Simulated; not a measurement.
# The cost of calculations on AlSi3H6F

AlSi3H6F has 11 atoms, and is taken here as neutral and with spin multiplicity 1. A run at the r²SCAN-D4/def2-SVP level (116 basis functions) finished in 1.4 s, on 2 threads of an Intel Xeon 6975P-C (Granite Rapids). Every run below took under ten seconds.

Neighbour distances include: Si–Si 2.26 to 2.40 Å, Al–Si 2.47 Å, Al–F 1.68 Å, Si–H 1.47 to 1.50 Å. Single points, computed with an electronic-structure code. Each run used 2 threads of an Intel Xeon 6975P-C (Granite Rapids).
- r²SCAN-D4 (def2-SVP, 116 functions; no search from other starts): 1.4 s; energy −1213.71351 hartree, HOMO–LUMO gap 0.92 eV
- HF (STO-3G, 47 functions): 0.22 s; energy −1197.20302 hartree

No cost ratio is given, since the runs differ in settings.

The r²SCAN-D4/def2-SVP run was launched with `dft run input.yaml --threads 2 --pin off --max-ram 4350MiB --events-out events.jsonl --progress --plain --runs-dir runs`.

Times are wall-clock times, each measured once on a host shared with other jobs, which makes it rough. The program was a development build of December 2026, and later builds may differ in speed. Unless noted, its times include a search for a lower state from other starts. Results belong to these settings; their convergence is not shown here.
